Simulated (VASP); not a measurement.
# Timings for Cu32PO15: PBE and r²SCAN

The system is a supercell of composition Cu32PO15 with a charge of −1 per cell. A run at the r²SCAN level (48 atoms, 2×2×2 k mesh) needed 25 min in VASP, on one NVIDIA H100 GPU and 4 MPI ranks on an AMD EPYC 7R13 (Zen 3).

Cell: 48 atoms, edges of 8.520 Å, angles of 90°, 12.88 Å³ per atom. Single points with forces and stress, run with VASP 6.6.1. Settings: a 2×2×2 k mesh; no spin polarisation.

| Method | Basis | Largest force (eV/Å) | Wall time | Hardware | Notes |
| --- | --- | --- | --- | --- | --- |
| PBE | PAW (Cu, O, P), 520 eV | 0.048 | 23 min | 1 MPI rank, Intel Xeon (Emerald Rapids) |  |
| r²SCAN | PAW (Cu, O, P), 580 eV | 0.072 | 25 min | 1 × NVIDIA H100 + 4 MPI ranks, AMD EPYC 7R13 (Zen 3) | also field gradients |

No ratio is drawn from the two times, since the runs differ in hardware and settings. The time of r²SCAN includes a first step with PBE, which took 12 min. A busy host probably lengthened the run of r²SCAN.

Each step of the r²SCAN run was launched with `mpirun -np 4 vasp_std > vasp.out`.

Each time is the wall time of a single run on a shared host, where other jobs can slow it. Other jobs may have used the GPU too. The results hold for the settings shown, and need not be converged.
